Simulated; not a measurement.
What PBE and CCSD(T) cost for CH4Ga

CH4Ga has 6 atoms, and is taken here with a charge of −1 and with spin multiplicity 1. A run at the CCSD(T)/aug-cc-pVDZ level (95 basis functions) took 25 s, on 1 thread of an Arm Neoverse V2. Every run below took under a minute.

Neighbour distances: Ga–C 1.99 Å, Ga–H 1.60 Å, C–H 1.09 Å. Single points, computed with an electronic-structure code. Settings: aug-cc-pVDZ (95 functions). Hardware for each run: 1 thread of an Arm Neoverse V2.

Method     Energy (hartree)  Correlation energy (hartree)  HOMO–LUMO gap (eV)  Wall time  Notes
PBE        −1964.94818       –                             0.81                8.4 s
SVWN5      −1961.88583       –                             0.78                5.1 s
r²SCAN     −1965.25891       –                             1.11                16 s
HF         −1963.35767       –                             3.93                3.6 s
B3LYP      −1965.36235       –                             1.64                11 s
CAM-B3LYP  −1965.39324       –                             3.11                11 s
PBE0       −1964.99563       –                             1.83                9.0 s
B2PLYP     −1964.84121       –                             –                   18 s       10 frozen orbitals
MP2        −1963.61843       −0.26076                      –                   4.2 s      10 frozen orbitals
CCSD(T)    −1963.66470       −0.30702                      –                   25 s       10 frozen orbitals

On like hardware and at like settings, B2PLYP took about 1.6 times as long as B3LYP, and MP2 about 0.37 times. A ratio under one can come from fewer iterations or a quieter host. No ratio to B3LYP is drawn for CCSD(T), since the runs differ in settings. The highest filled level lies above zero in at least one run, where the extra charge is then held only by the finite basis. MP2 gives 85 % of the correlation energy of CCSD(T).

The CCSD(T) run was launched with:
    dft run run.yaml --threads 1 --pin off --max-ram 2610MiB --events-out events.jsonl --progress --plain --runs-dir runs

Each time is the wall time of a single run on a shared host, where other jobs can slow it. The program was a development build of December 2026, and later builds may differ in speed. Unless noted, its times include a search for a lower state from other starts. The results hold for the settings shown, and need not be converged.
